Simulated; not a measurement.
# CH5FOSeSi at 11 levels of theory: results, times and hardware

CH5FOSeSi (SMILES C[Si](O)(F)[SeH]) has 10 atoms, and is taken here as neutral and with spin multiplicity 1. A run at the CCSD(T)/def2-TZVPP level (253 basis functions) needed 2.2 min, on 4 threads of an Intel Xeon Platinum 8488C (Sapphire Rapids). Every run below took under five minutes.

Neighbour distances include: Si–Se 2.28 Å, Si–F 1.60 Å, Si–O 1.63 Å, Si–C 1.84 Å. Single points, run with an electronic-structure code. Each one ran with 4 threads of an Intel Xeon Platinum 8488C (Sapphire Rapids).

| Method | Basis | Energy (hartree) | Correlation energy (hartree) | HOMO–LUMO gap (eV) | Dipole (D) | Wall time | Notes |
| --- | --- | --- | --- | --- | --- | --- | --- |
| BLYP-D4 | def2-TZVPP (253 functions) | −2907.51057 | – | 5.04 | – | 1.6 s |  |
| revPBE-D4 | def2-TZVPP (253 functions) | −2907.19207 | – | 5.18 | – | 1.9 s |  |
| B97M-V | def2-TZVPP (253 functions) | −2906.93889 | – | 5.70 | – | 6.0 s |  |
| r²SCAN-D4 | def2-TZVPP (253 functions) | −2907.37368 | – | 5.78 | 0.44 | 2.9 s | also forces |
| BHLYP-D4 | def2-TZVPP (253 functions) | −2907.41002 | – | 9.04 | – | 3.1 s |  |
| HSE06-D4 | def2-TZVPP (253 functions) | −2906.87009 | – | 6.44 | – | 3.2 s |  |
| PBE0-D4 | def2-TZVPP (253 functions) | −2906.88394 | – | 7.22 | – | 3.0 s |  |
| PBE-QIDH | def2-TZVPP (253 functions) | −2906.45351 | – | – | – | 6.5 s | 17 frozen orbitals |
| MP2 | def2-QZVPP (480 functions) | −2905.63770 | −1.42803 | – | – | 23 s | 17 frozen orbitals |
| RPA@PBE | def2-TZVPP (253 functions) | −2905.72464 | −1.64959 | – | – | 7.0 s | 17 frozen orbitals |
| CCSD(T) | def2-TZVPP (253 functions) | −2905.26657 | −1.12401 | – | – | 2.2 min | 17 frozen orbitals |

With matching settings and hardware, PBE-QIDH/def2-TZVPP took about 4.2 times as long as BLYP-D4/def2-TZVPP, RPA@PBE/def2-TZVPP about 4.5 times and CCSD(T)/def2-TZVPP about 86 times. No ratio to BLYP-D4/def2-TZVPP is drawn for r²SCAN-D4/def2-TZVPP or MP2/def2-QZVPP, since the runs differ in settings.

The CCSD(T)/def2-TZVPP run was launched with `dft run in.yaml --threads 4 --pin off --events-out ev --progress --plain --max-ram 10444MiB`.

Each time is the wall time of a single run on a shared host, where other jobs can slow it. The program was a development build of December 2026, and later builds may differ in speed. Unless noted, its times include a search for a lower state from other starts. The results hold for the settings shown, and need not be converged.
